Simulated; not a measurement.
C6H9ClO at 2 levels of theory: results, times and hardware

C6H9ClO (SMILES CCC1OC=CC1Cl) has 17 atoms, and is taken here as neutral and with spin multiplicity 1. A run at the r²SCAN-D4/def2-SVP level (161 basis functions) took 2.7 s, on 4 threads of an Arm Neoverse V1.

Neighbour distances: C–Cl 1.81 Å, C–O 1.35 to 1.43 Å, C–C 1.33 to 1.54 Å, C–H 1.07 to 1.10 Å. Single points, computed with an electronic-structure code. Hardware for each run: 4 threads of an Arm Neoverse V1.

Method     Basis                     Energy (hartree)  Wall time  Notes
r²SCAN-D4  def2-SVP (161 functions)  −768.87778        2.7 s      no search from other starts
HF         STO-3G (53 functions)     −758.09695        0.26 s

No ratio is drawn from the two times, since the runs differ in settings.

The r²SCAN-D4/def2-SVP run was launched with:
    dft run input.yaml --threads 4 --pin off --max-ram 7830MiB --events-out events.jsonl --progress --plain --runs-dir runs

Times are wall-clock times, each measured once on a host shared with other jobs, which makes it rough. The program was a development build of December 2026, and later builds may differ in speed. Unless noted, its times include a search for a lower state from other starts. Results belong to these settings; their convergence is not shown here.
